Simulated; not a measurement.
# How long does CCSD(T) take for C5H8Cl?

C5H8Cl (SMILES C[C+](C)C=CCl) has 14 atoms, and is taken here with a charge of +1 and with spin multiplicity 1. A run at the CCSD(T)/def2-SVP level (128 basis functions) finished in 26 s, on 2 threads of an Intel Xeon at 2.7 GHz. Every run below took under a minute.

Neighbour distances: C–Cl 1.67 Å, C–C 1.38 to 1.48 Å, C–H 1.09 to 1.11 Å. Single points, computed with an electronic-structure code. Hardware for each run: 2 threads of an Intel Xeon at 2.7 GHz.
- PBE0 (def2-SVPD, 191 functions; also forces): 7.2 s; energy −654.58214 hartree, HOMO–LUMO gap 4.80 eV
- MP2 (def2-TZVPP, 309 functions; 10 frozen orbitals): 15 s; energy −654.29277 hartree, correlation energy −0.99173 hartree
- CCSD(T) (def2-SVP, 128 functions; 10 frozen orbitals): 26 s; energy −653.82263 hartree, correlation energy −0.89579 hartree

No ratio to PBE0/def2-SVPD is drawn for MP2/def2-TZVPP or CCSD(T)/def2-SVP, since the runs differ in settings.

Another geometry was used too. Neighbour distances: C–Cl 1.66 Å, C–C 1.37 to 1.47 Å, C–H 1.08 to 1.09 Å. Single point, run with an electronic-structure code. Settings: def2-SVP (128 functions); no search from other starts. r²SCAN-D4 took 2.3 s on 2 threads of an Intel Xeon at 2.7 GHz. Result: energy −654.80589 hartree.

The CCSD(T)/def2-SVP run was launched with `dft run input.yaml --threads 2 --pin off --max-ram 4350MiB --events-out events.jsonl --progress --plain --runs-dir runs`.

Each time is the wall time of a single run on a shared host, where other jobs can slow it. The program was a development build of December 2026, and later builds may differ in speed. Unless noted, its times include a search for a lower state from other starts. The results hold for the settings shown, and need not be converged.
